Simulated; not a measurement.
# Timings for Rb2YAuI6: PBEsol and r²SCAN

The system is a crystal of composition Rb2YAuI6. A run at the r²SCAN level (10 atoms, 4×4×4 k mesh) finished in 83 s, on 2 threads of an Arm Neoverse N1. Every run below took under five minutes.

Cell: 10 atoms, space group Fm-3m, edges of 8.561 Å, angles of 60°, 44.36 Å³ per atom. Single points with forces, stress, Bader charges and fields on a grid, computed with an electronic-structure code. Settings: plane waves to 500 eV with PAW; a 4×4×4 k mesh; no spin polarisation. Hardware for each run: 2 threads of an Arm Neoverse N1.

| Method | Gap (eV) | Pressure (GPa) | Largest force (eV/Å) | Wall time |
| --- | --- | --- | --- | --- |
| PBEsol | 1.05 | −1.4 | 0.040 | 68 s |
| r²SCAN | 1.57 | −0.5 | 0.005 | 83 s |

No ratio is drawn from the two times, since the runs differ in settings. The gap is 0.52 eV wider with r²SCAN than with PBEsol.

The r²SCAN run was launched with `dft run input.yaml --threads 2 --pin off --max-ram 4096MiB --backend cpu --events-out ev --progress --plain --runs-dir out`.

Each time is the wall time of a single run on a host shared with other jobs, which makes it rough. The times of the program are those of a development build of December 2026. Gaps are read on the k mesh, which can miss the band edges. Results belong to these settings; their convergence is not shown here.
